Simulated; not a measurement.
# MoHO2F3 at 5 levels of theory: results, times and hardware

MoHO2F3 has 7 atoms, and is taken here with a charge of +1 and with spin multiplicity 2. A run at the MP2/def2-SVP level (106 basis functions) needed 2.0 min, on 1 thread of an Arm Neoverse V1. Every run below took under five minutes.

Neighbour distances: Mo–F 1.85 Å, Mo–O 1.64 to 1.85 Å, O–H 0.96 Å. Single points, computed with an electronic-structure code. Settings: def2-SVP (106 functions); unrestricted; core potential. Hardware for each run: 1 thread of an Arm Neoverse V1.
- BLYP: 35 s; energy −518.15299 hartree
- PBE: 36 s; energy −517.80658 hartree
- HF: 68 s; energy −515.40096 hartree
- MP2 (5 frozen orbitals): 2.0 min; energy −516.77414 hartree, correlation energy −1.37318 hartree

No ratio to PBE is drawn for MP2, because of searches for a lower state.

Neighbour distances: Mo–F 1.85 Å, Mo–O 1.64 to 1.85 Å, O–H 0.96 Å. Single point, run with an electronic-structure code. Settings: x2c-TZVPPall (248 functions); restricted open-shell. LC-ωPBE took 42 s on 4 threads of an Arm Neoverse V1. Result: energy −4498.70789 hartree.

The MP2/def2-SVP run was launched with `dft run input.yaml --threads 1 --pin off --max-ram 2610MiB --events-out events.jsonl --progress --plain --runs-dir runs`.

Each time is the wall time of a single run on a shared host, where other jobs can slow it. The times of the program are those of a development build of December 2026. Unless noted, its times include a search for a lower state from other starts. The results hold for the settings shown, and need not be converged.
